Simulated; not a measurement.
# Timings for TlSi53: r²SCAN and HSE06

The system is a supercell of composition TlSi53. A run at the HSE06 level (54 atoms, 1×1×1 shifted k mesh) needed 31 s, on one NVIDIA H100 GPU and 4 threads of an AMD EPYC 7R13 (Zen 3), building on an earlier run. Every run below took under a minute.

Cell: 54 atoms, edges of 11.603 Å, angles of 60°, 20.46 Å³ per atom. Single points with forces, run with an electronic-structure code. Settings: spin-polarised; total moment held. Hardware for each run: one NVIDIA H100 GPU and 4 threads of an AMD EPYC 7R13 (Zen 3).

| Method | Basis | k mesh | Gap (eV) | Largest force (eV/Å) | Net moment (μB) | Wall time | Notes |
| --- | --- | --- | --- | --- | --- | --- | --- |
| r²SCAN | PAW (an earlier set), 500 eV | 2×2×2 shifted | none | 0.093 | 1.00 | 5.6 s |  |
| HSE06 | PAW (an earlier set), 420 eV | 1×1×1 shifted | – | 0.586 | – | 31 s | started from an earlier run; also populations, field gradients and analysis of states |

No ratio is drawn from the two times, since the runs differ in settings. At one k point in this cell, the results of HSE06 may be off.

Each time is the wall time of a single run on a shared host, where other jobs can slow it. Other jobs may have used the GPU too. The program was a development build of December 2026, and later builds may differ in speed. With spin, its times can include a search for a lower state. Results belong to these settings; their convergence is not shown here.
